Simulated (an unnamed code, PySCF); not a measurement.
# C5H4O2Se: results and run times by method

C5H4O2Se (SMILES O=C(O)c1ccc[se]1) has 12 atoms, and is taken here as neutral and with spin multiplicity 1. A run at the CCSD(T)/def2-SVP level (150 basis functions) finished in 57 s in the unnamed code, on 4 threads of an Arm Neoverse V1.

Neighbour distances include: C–Se 1.85 to 1.86 Å, C–O 1.20 to 1.35 Å, C–C 1.36 to 1.45 Å, O–H 0.97 Å. TDDFT calculations with polarisability, computed with PySCF 2.14.0 (with in-house routines). Settings: def2-SVPD (219 functions); density fitting. Each one ran with 1 thread of an AMD EPYC 9R45 (Zen 5).
- OLYP (6 singlets and 2 triplets): lowest singlet excitation 4.10 eV, HOMO–LUMO gap 3.66 eV
- PBE0 (6 singlets and 2 triplets): lowest singlet excitation 4.68 eV, HOMO–LUMO gap 5.45 eV

Another geometry was used too. Neighbour distances include: C–Se 1.86 to 1.88 Å, C–O 1.21 to 1.35 Å, C–C 1.37 to 1.47 Å, O–H 0.97 Å. Single points, run with the unnamed code. Hardware for each run: 4 threads of an Arm Neoverse V1.
- MP2 (def2-TZVPP, 321 functions; 16 frozen orbitals): 13 s; energy −2742.89137 hartree, correlation energy −1.52244 hartree
- CCSD(T) (def2-SVP, 150 functions; 16 frozen orbitals): 57 s; energy −2741.99465 hartree, correlation energy −1.31973 hartree

No cost ratio is given, since the runs differ in settings.

Neighbour distances include: C–Se 1.85 to 1.86 Å, C–O 1.20 to 1.35 Å, C–C 1.36 to 1.45 Å, O–H 0.97 Å. Single point, run with the unnamed code. Settings: def2-SVP (150 functions); no search from other starts. r²SCAN-D4 took 2.5 s on 4 threads of an Arm Neoverse V1. Result: energy −2744.21407 hartree.

The CCSD(T)/def2-SVP run was launched with `dft run input.yaml --threads 4 --pin off --max-ram 7830MiB --events-out events.jsonl --progress --plain --runs-dir runs`.

Each time is the wall time of a single run on a shared host, where other jobs can slow it. The times of the unnamed code are those of a development build of December 2026. Unless noted, its times include a search for a lower state from other starts. Results belong to these settings; their convergence is not shown here.
